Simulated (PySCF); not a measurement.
# C3H6FO: results and run times by method

C3H6FO (SMILES FC1C[OH+]C1) has 11 atoms, and is taken here with a charge of +1 and with spin multiplicity 1. A run at the B3LYP-D3(BJ)/def2-TZVP level (191 basis functions) took 19 s in PySCF, on 1 thread of an Intel Xeon at 2.5 GHz. Every run below took under a minute.

Neighbour distances include: C–F 1.34 Å, C–O 1.50 Å, C–C 1.53 Å, O–H 0.98 Å. NMR calculation, computed with PySCF 2.14.0 (with in-house routines). Settings: pcSseg-1 (115 functions); density fitting. PBE0 took 17 s on 1 thread of an Intel Xeon at 2.5 GHz. Result: mean C shielding 86.4 ppm, mean H shielding 25.14 ppm, HOMO–LUMO gap 9.22 eV.

The geometry is the same as above. Single point, computed with PySCF 2.14.0 (with in-house routines). Settings: def2-TZVP (191 functions); density fitting. B3LYP-D3(BJ) took 19 s on 1 thread of an Intel Xeon at 2.5 GHz. Result: energy −292.78520 hartree, HOMO–LUMO gap 8.54 eV.

Each time is the wall time of a single run on a host shared with other jobs, which makes it rough. Results belong to these settings; their convergence is not shown here.
